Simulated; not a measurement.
# Timings for InSnSiNH4: HF and r²SCAN

InSnSiNH4 has 8 atoms, and is taken here as neutral and with spin multiplicity 1. A run at the r²SCAN-D4/def2-SVP level (104 basis functions) finished in 2.2 s, on 2 threads of an Arm Neoverse V1. Every run below took under ten seconds.

Neighbour distances include: Sn–Si 2.49 Å, Sn–N 2.35 Å, In–N 2.21 Å, Si–N 1.80 Å. Single points, computed with an electronic-structure code. Each one ran with 2 threads of an Arm Neoverse V1.
- r²SCAN-D4 (def2-SVP, 104 functions; no search from other starts; core potential): 2.2 s; energy −751.06338 hartree
- HF (STO-3G, 72 functions): 1.2 s; energy −11987.81032 hartree

No ratio is drawn from the two times, since the runs differ in settings.

The r²SCAN-D4/def2-SVP run was launched with `dft run input.yaml --threads 2 --pin off --max-ram 4350MiB --events-out events.jsonl --progress --plain --runs-dir runs`.

Each time is the wall time of a single run on a host shared with other jobs, which makes it rough. The times of the program are those of a development build of December 2026. Unless noted, its times include a search for a lower state from other starts. The results hold for the settings shown, and need not be converged.
